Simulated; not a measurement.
# The cost of calculations on CH4BFSi

CH4BFSi (SMILES C=[Si+][BH2-]F) has 8 atoms, and is taken here as neutral and with spin multiplicity 1. A run at the r²SCAN-D4/def2-SVP level (80 basis functions) took 0.79 s, on 2 threads of an Intel Xeon Platinum 8375C (Ice Lake).

Neighbour distances include: Si–C 1.75 Å, B–Si 2.00 Å, B–F 1.42 Å, C–H 1.08 Å. Single points, computed with an electronic-structure code. Each one ran with 2 threads of an Intel Xeon Platinum 8375C (Ice Lake).

| Method | Basis | Energy (hartree) | Wall time | Notes |
| --- | --- | --- | --- | --- |
| r²SCAN-D4 | def2-SVP (80 functions) | −454.28863 | 0.79 s | no search from other starts |
| HF | STO-3G (28 functions) | −447.61463 | 0.12 s |  |

No ratio is drawn from the two times, since the runs differ in settings.

The r²SCAN-D4/def2-SVP run was launched with `dft run input.yaml --threads 2 --pin off --max-ram 4350MiB --events-out events.jsonl --progress --plain --runs-dir runs`.

Each time is the wall time of a single run on a shared host, where other jobs can slow it. The program was a development build of December 2026, and later builds may differ in speed. Unless noted, its times include a search for a lower state from other starts. Results belong to these settings; their convergence is not shown here.
